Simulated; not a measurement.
# PtGa2S4: results and run times by method

The system is a crystal of composition PtGa2S4. A run at the HSE06 level (7 atoms, 6×6×2 k mesh) needed 34 min, on 1 thread of an Arm Neoverse V1.

Cell: 7 atoms, space group P3m1, edges of 3.602, 3.602 and 15.123 Å, angles of 90°, 90° and 120°, 24.27 Å³ per atom. Single points with forces and stress, computed with an electronic-structure code. Settings: no spin polarisation. Each run used 1 thread of an Arm Neoverse V1.

| Method | Basis | k mesh | Gap (eV) | Pressure (GPa) | Largest force (eV/Å) | Wall time | Notes |
| --- | --- | --- | --- | --- | --- | --- | --- |
| PBE | PAW, 420 eV | 6×6×1 | 1.81 | 0.0 | 0.014 | 4.6 s |  |
| r²SCAN | PAW, 500 eV | 12×12×2 | 1.71 | −2.0 | 0.283 | 54 s |  |
| HSE06 | PAW, 420 eV | 6×6×2 | 2.55 | −2.5 | 0.395 | 34 min | also bands on a path, DOS and populations |

No ratio to PBE is drawn for r²SCAN or HSE06, since the runs differ in settings.

The HSE06 run was launched with `dft run input.yaml --threads 1 --pin off --max-ram 2560MiB --backend cpu --events-out ev --progress --plain --runs-dir out`.

Times are wall-clock times, each measured once on a host shared with other jobs, which makes it rough. The times of the program are those of a development build of December 2026. Gaps are read on the k mesh, which can miss the band edges. Results belong to these settings; their convergence is not shown here.
